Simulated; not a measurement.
# How long does r²SCAN take for GaBSiHF?

GaBSiHF (SMILES B=[Si-][Ga+][F]) has 5 atoms, and is taken here as neutral and with spin multiplicity 3, which need not be its ground state. A run at the r²SCAN-D4/def2-SVP level (83 basis functions) needed 3.9 s, on 1 thread of an Intel Xeon Platinum 8375C (Ice Lake).

Neighbour distances: Ga–Si 2.82 Å, Ga–F 1.87 Å, B–Si 1.85 Å, B–H 1.16 Å. Single points, computed with an electronic-structure code. Settings: unrestricted. Each run used 1 thread of an Intel Xeon Platinum 8375C (Ice Lake).

| Method | Basis | Energy (hartree) | Wall time | Notes |
| --- | --- | --- | --- | --- |
| r²SCAN-D4 | def2-SVP (83 functions) | −2339.01880 | 3.9 s | no search from other starts |
| HF | STO-3G (38 functions) | −2309.39785 | 13 s |  |

No cost ratio is given, since the runs differ in settings. ⟨S²⟩ of the unrestricted determinant reaches 3.02, against 2.00 for a pure spin state.

The r²SCAN-D4/def2-SVP run was launched with `dft run input.yaml --threads 1 --pin off --max-ram 2610MiB --events-out events.jsonl --progress --plain --runs-dir runs`.

Times are wall-clock times, each measured once on a shared host, where other jobs can slow it. The times of the program are those of a development build of December 2026. Unless noted, its times include a search for a lower state from other starts. Results belong to these settings; their convergence is not shown here.
